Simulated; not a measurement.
# Timings for BSiH7: r²SCAN and B3LYP

BSiH7 has 9 atoms, and is taken here as neutral and with spin multiplicity 1. A geometry optimisation at the B3LYP/def2-SVP level (67 basis functions) needed 23 s, on 1 thread of an Intel Xeon at 2.6 GHz (Ice Lake).

Neighbour distances at the start: Si–H 1.49 Å, B–H 1.19 to 1.21 Å. No bond of normal length joins BH3 and SiH4, which come within 1.73 Å. Geometry optimisation, run with an electronic-structure code. Settings: def2-SVP (67 functions). B3LYP took 23 s on 1 thread of an Intel Xeon at 2.6 GHz (Ice Lake). Result: energy −318.41317 hartree, dipole 1.90 D.

Neighbour distances at the start: Si–H 1.49 Å, B–H 1.20 to 1.21 Å. No bond of normal length joins BH3 and SiH4, which come within 1.72 Å. Geometry optimisation, run with an electronic-structure code. Settings: def2-SVP (67 functions). r²SCAN-D4 took 14 s on 1 thread of an AMD EPYC 9R45 (Zen 5). Result: energy −318.33233 hartree, dipole 1.50 D.

The B3LYP run was launched with `dft run input.yaml --threads 1 --pin off --max-ram 2048MiB --backend cpu --events-out ev --progress --plain --runs-dir out`.

Times are wall-clock times, each measured once on a shared host, where other jobs can slow it. The times of the program are those of a development build of December 2026. Unless noted, its times include a search for a lower state from other starts. Results belong to these settings; their convergence is not shown here.
